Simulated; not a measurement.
# How long does PBE0 take for Ti2Se4?

Ti2Se4 has 6 atoms, and is taken here with a charge of −1 and with spin multiplicity 2. A run at the PBE0-D4/def2-TZVPD level (324 basis functions) took 36 s, on 4 threads of an Intel Xeon Platinum 8488C (Sapphire Rapids), building on an earlier run. Every run below took under a minute.

Neighbour distances: Ti–Se 2.23 to 2.52 Å, Ti–Ti 2.55 Å. Single points, computed with an electronic-structure code. Settings: def2-TZVPD (324 functions); unrestricted; no search from other starts; started from an earlier run. Hardware for each run: 4 threads of an Intel Xeon Platinum 8488C (Sapphire Rapids).

| Method | Energy (hartree) | Wall time |
| --- | --- | --- |
| PBE-D4 | −11303.69748 | 17 s |
| PBE0-D4 | −11303.99745 | 36 s |

No cost ratio is given, because of a start from an earlier run.

The PBE0-D4 run was launched with `dft run in.yaml --threads 4 --pin off --events-out ev --progress --plain --max-ram 8704MiB`.

Times are wall-clock times, each measured once on a host shared with other jobs, which makes it rough. The times of the program are those of a development build of December 2026. The results hold for the settings shown, and need not be converged.
